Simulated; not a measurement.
# MgAlH3 at 6 levels of theory: results, times and hardware

MgAlH3 has 5 atoms, and is taken here as neutral and with spin multiplicity 1. A run at the CCSD(T)/def2-TZVPP level (116 basis functions) finished in 5.5 s, on 2 threads of an Arm Neoverse V2.

Neighbour distances: Mg–Al 2.83 Å, Al–H 1.70 Å, H–H 0.77 Å. No bond of normal length joins MgAlH and H2, which come within 2.05 Å. Single points, computed with an electronic-structure code. Settings: def2-TZVPP (116 functions). Hardware for each run: 2 threads of an Arm Neoverse V2.
- PBE-D4: 0.95 s; energy −443.97496 hartree
- r²SCAN-D4: 2.1 s; energy −444.16915 hartree
- B3LYP-D4: 1.2 s; energy −444.29353 hartree
- PBE0-D4: 1.2 s; energy −444.01257 hartree, HOMO–LUMO gap 3.45 eV
- ωB97M-V: 4.7 s; energy −444.19337 hartree
- CCSD(T) (6 frozen orbitals): 5.5 s; energy −443.53033 hartree, correlation energy −0.34655 hartree

At the same numerical settings on the same kind of machine, ωB97M-V took about 2.2 times as long as r²SCAN-D4, and CCSD(T) about 2.6 times.

The CCSD(T) run was launched with `dft run in.yaml --threads 2 --pin off --events-out ev --progress --plain --max-ram 4352MiB`.

Each time is the wall time of a single run on a shared host, where other jobs can slow it. The program was a development build of December 2026, and later builds may differ in speed. Unless noted, its times include a search for a lower state from other starts. Results belong to these settings; their convergence is not shown here.
